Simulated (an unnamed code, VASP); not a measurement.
NbSnS2: PBE and r²SCAN

The system is a crystal of composition NbSnS2. A relaxation of cell and atoms at the r²SCAN level (8 atoms, 12×12×2 k mesh) took 2.4 min in the unnamed code, on 2 threads of an Arm Neoverse V1, building on an earlier run.

Starting cell: 8 atoms, space group P6_3/mmc, edges of 3.347, 3.347 and 17.489 Å, angles of 90°, 90° and 120°, 21.21 Å³ per atom. Relaxation of cell and atoms, computed with the unnamed code. Further output: DOS, Bader charges, populations and fields on a grid. Settings: plane waves to 500 eV with PAW; a 12×12×2 k mesh; no spin polarisation; started from an earlier run. r²SCAN took 2.4 min on 2 threads of an Arm Neoverse V1. Result: relaxed volume 21.11 Å³/atom, no gap.

Another cell: 8 atoms, space group P6_3/mmc, edges of 3.324, 3.324 and 17.370 Å, angles of 90°, 90° and 120°, 20.78 Å³ per atom. Single point with forces and stress, run with VASP 6.6.1. Settings: plane waves to 520 eV with PAW (Nb_sv, S, Sn_d); a 9×9×2 k mesh; no spin polarisation; PBE. Result: no gap, pressure 1.7 GPa, largest force 0.125 eV/Å.

The r²SCAN run was launched with:
    dft run input.yaml --threads 2 --pin off --max-ram 3584MiB --backend cpu --events-out ev --progress --plain --runs-dir out

Times are wall-clock times, each measured once on a host shared with other jobs, which makes it rough. The times of the unnamed code are those of a development build of December 2026. The results hold for the settings shown, and need not be converged.
